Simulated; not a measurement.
The cost of calculations on GeH2OBr

GeH2OBr (SMILES [OH][GeH+][Br]) has 5 atoms, and is taken here with a charge of +1 and with spin multiplicity 1. A run at the CCSD(T)/def2-TZVPP level (155 basis functions) finished in 55 s, on 2 threads of an Arm Neoverse V2. Every run below took under a minute.

Neighbour distances: Ge–Br 2.19 Å, Ge–O 1.70 Å, Ge–H 1.52 Å, O–H 0.97 Å. Single points, computed with an electronic-structure code. Settings: def2-TZVPP (155 functions). Each one ran with 2 threads of an Arm Neoverse V2.

Method     Energy (hartree)  Correlation energy (hartree)  HOMO–LUMO gap (eV)  Wall time  Notes
PBE-D4     −4726.59733       –                             –                   1.8 s
r²SCAN-D4  −4727.31169       –                             –                   4.1 s
B3LYP-D4   −4727.44941       –                             –                   2.9 s
PBE0-D4    −4726.73433       –                             6.39                2.9 s
ωB97M-V    −4727.08811       –                             –                   9.5 s
CCSD(T)    −4724.39729       −0.77505                      –                   55 s       19 frozen orbitals

With matching settings and hardware, r²SCAN-D4 took about 2.3 times as long as PBE-D4, ωB97M-V about 5.4 times and CCSD(T) about 31 times.

The CCSD(T) run was launched with:
    dft run in.yaml --threads 2 --pin off --events-out ev --progress --plain --max-ram 4352MiB

Times are wall-clock times, each measured once on a shared host, where other jobs can slow it. The times of the program are those of a development build of December 2026. Unless noted, its times include a search for a lower state from other starts. The results hold for the settings shown, and need not be converged.
